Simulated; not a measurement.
The cost of calculations on Al3Sb3

Al3Sb3 has 6 atoms, and is taken here as neutral and with spin multiplicity 3, which need not be its ground state. A run at the PBE0-D4/def2-TZVP level (261 basis functions) needed 83 s, on 4 threads of an Arm Neoverse N1. Every run below took under five minutes.

Neighbour distances: Al–Sb 2.52 to 2.60 Å, Al–Al 2.88 to 2.91 Å. Single points, run with an electronic-structure code. Settings: def2-TZVP (261 functions); unrestricted; no search from other starts; core potential. Each one ran with 4 threads of an Arm Neoverse N1.

Method     Energy (hartree)  Wall time  Notes
PBE-D4     −1447.80283       16 s       started from an earlier run
r²SCAN-D4  −1448.40157       46 s       started from an earlier run
PBE0-D4    −1447.88613       83 s

No ratio to PBE-D4 is drawn for r²SCAN-D4 or PBE0-D4, because of different settings or a start from an earlier run.

The PBE0-D4 run was launched with:
    dft run in.yaml --threads 4 --pin off --events-out ev --progress --plain --max-ram 4787MiB

Times are wall-clock times, each measured once on a shared host, where other jobs can slow it. The times of the program are those of a development build of December 2026. Results belong to these settings; their convergence is not shown here.
